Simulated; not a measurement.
How long does B3LYP take for TaNH4OClF3?

TaNH4OClF3 has 11 atoms, and is taken here as neutral and with spin multiplicity 1. A geometry optimisation at the B3LYP-D4/def2-SVP level (140 basis functions) took 64 s, on 4 threads of an Arm Neoverse V1. Every run below took under five minutes.

Neighbour distances at the start include: Ta–Cl 2.35 Å, Ta–F 1.87 to 1.92 Å, Ta–N 1.97 Å, O–H 0.97 to 0.99 Å. No bond of normal length joins TaNH2ClF3 and H2O, which come within 2.12 Å. Geometry optimisation, run with an electronic-structure code. Settings: def2-SVP (140 functions); core potential. B3LYP-D4 took 64 s on 4 threads of an Arm Neoverse V1. Result: energy −949.03137 hartree, dipole 5.73 D.

Neighbour distances at the start include: Ta–Cl 2.44 Å, Ta–F 1.89 to 1.90 Å, Ta–N 1.95 Å, O–H 0.98 to 0.99 Å. No bond of normal length joins TaNH2ClF3 and H2O, which come within 2.57 Å. Geometry optimisation, run with an electronic-structure code. Settings: def2-SVP (140 functions); core potential. PBE-D4 took 28 s on 4 threads of an Arm Neoverse V1. Result: energy −948.42448 hartree, dipole 1.74 D.

The B3LYP-D4 run was launched with:
    dft run input.yaml --threads 4 --pin off --max-ram 5120MiB --backend cpu --events-out ev --progress --plain --runs-dir out

Times are wall-clock times, each measured once on a shared host, where other jobs can slow it. The program was a development build of December 2026, and later builds may differ in speed. Unless noted, its times include a search for a lower state from other starts. Results belong to these settings; their convergence is not shown here.
